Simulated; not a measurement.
Timings for CH3AlFNO: LDA, CCSD(T) and more

CH3AlFNO (SMILES N=[C](O)[AlH][F]) has 8 atoms, and is taken here as neutral and with spin multiplicity 1. A run at the CCSD(T)/def2-TZVPP level (208 basis functions) needed 82 s, on 2 threads of an AMD EPYC 7B13 (Zen 3). Every run below took under five minutes.

Neighbour distances include: Al–F 1.65 Å, Al–C 1.97 Å, C–O 1.35 Å, C–N 1.27 Å. Single points, computed with an electronic-structure code. Each run used 2 threads of an AMD EPYC 7B13 (Zen 3).

Method      Basis                       Energy (hartree)  Correlation energy (hartree)  HOMO–LUMO gap (eV)  Dipole (D)  Wall time  Notes
LDA         def2-TZVPP (208 functions)  −509.32051        –                             4.14                –           1.4 s
revPBE-D4   def2-TZVPP (208 functions)  −512.22209        –                             4.31                –           2.1 s
B97M-V      def2-TZVPP (208 functions)  −512.21995        –                             4.87                –           7.0 s
r²SCAN-D4   def2-TZVPP (208 functions)  −512.18880        –                             4.79                2.56        4.6 s      also forces
HSE06-D4    def2-TZVPP (208 functions)  −511.92883        –                             5.79                –           3.1 s
PBE0-D4     def2-TZVPP (208 functions)  −511.94719        –                             6.57                –           2.8 s
r²SCANh-D4  def2-TZVPP (208 functions)  −512.16984        –                             5.65                –           5.5 s
B2PLYP      def2-TZVPP (208 functions)  −512.05690        –                             –                   –           5.5 s      9 frozen orbitals
MP2         def2-QZVPP (388 functions)  −511.48582        −0.99590                      –                   –           18 s       9 frozen orbitals
RPA@PBE     def2-TZVPP (208 functions)  −511.84054        −1.43375                      –                   –           4.9 s      9 frozen orbitals
CCSD(T)     def2-TZVPP (208 functions)  −511.44375        −0.97379                      –                   –           82 s       9 frozen orbitals

On like hardware and at like settings, B2PLYP/def2-TZVPP took about 4.1 times as long as LDA/def2-TZVPP, RPA@PBE/def2-TZVPP about 3.6 times and CCSD(T)/def2-TZVPP about 60 times. No ratio to LDA/def2-TZVPP is drawn for r²SCAN-D4/def2-TZVPP or MP2/def2-QZVPP, since the runs differ in settings.

The CCSD(T)/def2-TZVPP run was launched with:
    dft run in.yaml --threads 2 --pin off --events-out ev --progress --plain --max-ram 4352MiB

Times are wall-clock times, each measured once on a host shared with other jobs, which makes it rough. The times of the program are those of a development build of December 2026. Unless noted, its times include a search for a lower state from other starts. The results hold for the settings shown, and need not be converged.
